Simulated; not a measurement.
# How long does r²SCAN take for C2H4NaO?

C2H4NaO (SMILES O[CH+][CH2][Na]) has 8 atoms, and is taken here with a charge of +1 and with spin multiplicity 1. A run at the r²SCAN-D4/def2-SVP level (77 basis functions) needed 4.5 s, on 1 thread of an AMD EPYC (Zen 3). Every run below took under ten seconds.

Neighbour distances include: Na–C 2.95 Å, C–O 1.32 Å, C–C 1.34 Å, O–H 0.97 Å. Single points, computed with an electronic-structure code. Each one ran with 1 thread of an AMD EPYC (Zen 3).
- r²SCAN-D4 (def2-SVP, 77 functions; no search from other starts): 4.5 s; energy −315.62963 hartree
- HF (STO-3G, 28 functions): 0.64 s; energy −310.70792 hartree

No cost ratio is given, since the runs differ in settings.

The r²SCAN-D4/def2-SVP run was launched with `dft run input.yaml --threads 1 --pin off --max-ram 2610MiB --events-out events.jsonl --progress --plain --runs-dir runs`.

Each time is the wall time of a single run on a host shared with other jobs, which makes it rough. The program was a development build of December 2026, and later builds may differ in speed. Unless noted, its times include a search for a lower state from other starts. Results belong to these settings; their convergence is not shown here.
